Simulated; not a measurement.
# Timings for Sb3H3: PBE, B2PLYP and more

Sb3H3 has 6 atoms, and is taken here with a charge of +1 and with spin multiplicity 2. A run at the B2PLYP/def2-SVPD level (120 basis functions) needed 34 s, on 4 threads of an Intel Xeon at 2.5 GHz.

Neighbour distances: Sb–Sb 2.89 Å, Sb–H 1.73 Å. Single points, run with an electronic-structure code. Settings: unrestricted; no search from other starts; core potential. Hardware for each run: 4 threads of an Intel Xeon at 2.5 GHz.

| Method | Basis | Energy (hartree) | Wall time | Notes |
| --- | --- | --- | --- | --- |
| PBE-D4 | def2-TZVP (168 functions) | −722.30771 | 12 s | started from an earlier run |
| r²SCAN-D4 | def2-TZVP (168 functions) | −722.59163 | 23 s | started from an earlier run |
| PBE0-D4 | def2-TZVP (168 functions) | −722.33309 | 22 s | started from an earlier run |
| B2PLYP | def2-SVPD (120 functions) | −721.44423 | 34 s | 12 frozen orbitals; also forces |

No ratio to PBE-D4/def2-TZVP is drawn for r²SCAN-D4/def2-TZVP, PBE0-D4/def2-TZVP or B2PLYP/def2-SVPD, because of different settings or a start from an earlier run.

The B2PLYP/def2-SVPD run was launched with `dft run in.yaml --threads 4 --pin off --events-out ev --progress --plain --max-ram 3916MiB`.

Times are wall-clock times, each measured once on a host shared with other jobs, which makes it rough. The times of the program are those of a development build of December 2026. Results belong to these settings; their convergence is not shown here.
